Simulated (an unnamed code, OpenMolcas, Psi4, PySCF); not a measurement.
# Si2H2OF2 at 16 levels of theory: results, times and hardware

Si2H2OF2 (SMILES F[Si]1(F)O[SiH2]1) has 7 atoms, and is taken here as neutral and with spin multiplicity 1. A run at the CCSD(T)/def2-SVP level (88 basis functions) finished in 23 s in the unnamed code, on 1 thread of an Arm Neoverse V2.

Neighbour distances: Si–Si 2.17 Å, Si–F 1.58 Å, Si–O 1.65 to 1.72 Å, Si–H 1.48 Å. Single points, computed with the unnamed code. Settings: def2-SVP (88 functions). Each one ran with 1 thread of an Arm Neoverse V2.

| Method | Energy (hartree) | Correlation energy (hartree) | HOMO–LUMO gap (eV) | Wall time | Notes |
| --- | --- | --- | --- | --- | --- |
| PBE | −854.26479 | – | 4.25 | 6.9 s |  |
| revPBE | −854.60989 | – | 4.30 | 6.6 s |  |
| r²SCAN | −854.66322 | – | 4.81 | 15 s |  |
| HF | −852.49667 | – | 12.69 | 2.5 s |  |
| B3LYP | −854.86467 | – | 5.92 | 8.7 s |  |
| HSE06 | −854.29423 | – | 5.58 | 8.4 s |  |
| PBE0 | −854.31779 | – | 6.35 | 8.7 s |  |
| PBE-QIDH | −854.03180 | – | – | 12 s | 13 frozen orbitals |
| MP2 | −853.23081 | −0.73413 | – | 3.3 s | 13 frozen orbitals |
| RPA@PBE | −853.56114 | −1.12072 | – | 12 s | 13 frozen orbitals |
| CCSD(T) | −853.27136 | −0.77468 | – | 23 s | 13 frozen orbitals |

At the same numerical settings on the same kind of machine, PBE-QIDH took about 1.7 times as long as PBE, MP2 about 0.48 times and RPA@PBE about 1.7 times. A ratio under one can come from fewer iterations or a quieter host. No ratio to PBE is drawn for CCSD(T), since the runs differ in settings. MP2 gives 95 % of the correlation energy of CCSD(T).

The geometry is the same as above. Single points, run with Psi4 1.11. Settings: def2-SVP (88 functions).

| Method | Energy (hartree) | Correlation energy (hartree) | HOMO–LUMO gap (eV) | Dipole (D) | Hardware | Notes |
| --- | --- | --- | --- | --- | --- | --- |
| revPBE | −854.60988 | – | 4.30 | 1.96 | 1 thread, Intel Xeon 6975P-C (Granite Rapids) |  |
| TPSS | −854.89707 | – | 4.55 | 2.03 | 1 thread, Intel Xeon 6975P-C (Granite Rapids) |  |
| HF | −852.49643 | – | 12.69 | 3.00 | 1 thread, Intel Xeon 6975P-C (Granite Rapids) | density fitting |
| ωB97X-V | −854.64358 | – | 10.78 | 2.40 | 1 thread, Intel Xeon 6975P-C (Granite Rapids) |  |
| DSD-PBEP86 | −853.79590 | – | – | – | 1 thread, Intel Xeon 6975P-C (Granite Rapids) | 13 frozen orbitals; density fitting for correlation |
| MP2 | −853.23081 | −0.73413 | – | – | 1 thread, Intel Xeon Platinum 8488C (Sapphire Rapids) | 13 frozen orbitals |
| MP3 | −853.23941 | −0.74273 | – | – | 1 thread, Intel Xeon 6975P-C (Granite Rapids) | 13 frozen orbitals |
| CCSD(T) | −853.27136 | −0.77468 | – | – | 1 thread, Intel Xeon 6975P-C (Granite Rapids) | 13 frozen orbitals |

MP2 gives 95 % of the correlation energy of CCSD(T).

The geometry is the same as above. Single points, computed with PySCF 2.14.0. Settings: def2-SVP (88 functions).

| Method | Energy (hartree) | Correlation energy (hartree) | HOMO–LUMO gap (eV) | Dipole (D) | Hardware | Notes |
| --- | --- | --- | --- | --- | --- | --- |
| PBE | −854.26479 | – | 4.25 | 1.99 | 1 thread, Intel Xeon at 2.7 GHz |  |
| r²SCAN | −854.66321 | – | 4.81 | 2.16 | 1 thread, Intel Xeon at 2.7 GHz |  |
| HF | −852.49667 | – | 12.69 | 3.00 | 1 thread, Arm Neoverse V2 | also forces |
| PBE0 | −854.31779 | – | 6.35 | 2.34 | 1 thread, Intel Xeon at 2.7 GHz |  |
| B2PLYP | −854.37088 | – | – | – | 1 thread, Intel Xeon at 2.7 GHz | 13 frozen orbitals |
| CCSD(T) | −853.27136 | −0.77468 | – | – | 1 thread, Intel Xeon at 2.7 GHz | 13 frozen orbitals |

The geometry is the same as above. Single points, run with OpenMolcas 26.06. Settings: def2-SVP (88 functions). Hardware for each run: 1 thread of an AMD EPYC 7R43 (Zen 3).

| Method | Energy (hartree) | Correlation energy (hartree) | HOMO–LUMO gap (eV) | Dipole (D) | Notes |
| --- | --- | --- | --- | --- | --- |
| PBE | −854.26479 | – | 4.25 | 1.99 | also forces |
| r²SCAN | −854.66323 | – | 4.81 | 2.16 | also forces |
| HF | −852.49667 | – | 12.69 | 3.00 | also forces |
| PBE0 | −854.31779 | – | 6.35 | 2.34 | also forces |
| B2PLYP | −854.37088 | – | – | – | 13 frozen orbitals |
| MP2 | −853.23081 | −0.73413 | – | – | 13 frozen orbitals |
| CCSD(T) | −853.27136 | −0.77468 | – | – | 13 frozen orbitals |

With matching settings and hardware, PBE0 took about as long as r²SCAN. No ratio to r²SCAN is drawn for B2PLYP, MP2 or CCSD(T), since the runs differ in settings. MP2 gives 95 % of the correlation energy of CCSD(T).

The CCSD(T) (unnamed code) run was launched with `dft run input.yaml --threads 1 --pin off --max-ram 3480MiB --events-out events.jsonl --progress --plain --runs-dir runs`.

Each time is the wall time of a single run on a host shared with other jobs, which makes it rough. The unnamed code was a development build of December 2026, and later builds may differ in speed. Unless noted, its times include a search for a lower state from other starts. Results belong to these settings; their convergence is not shown here.
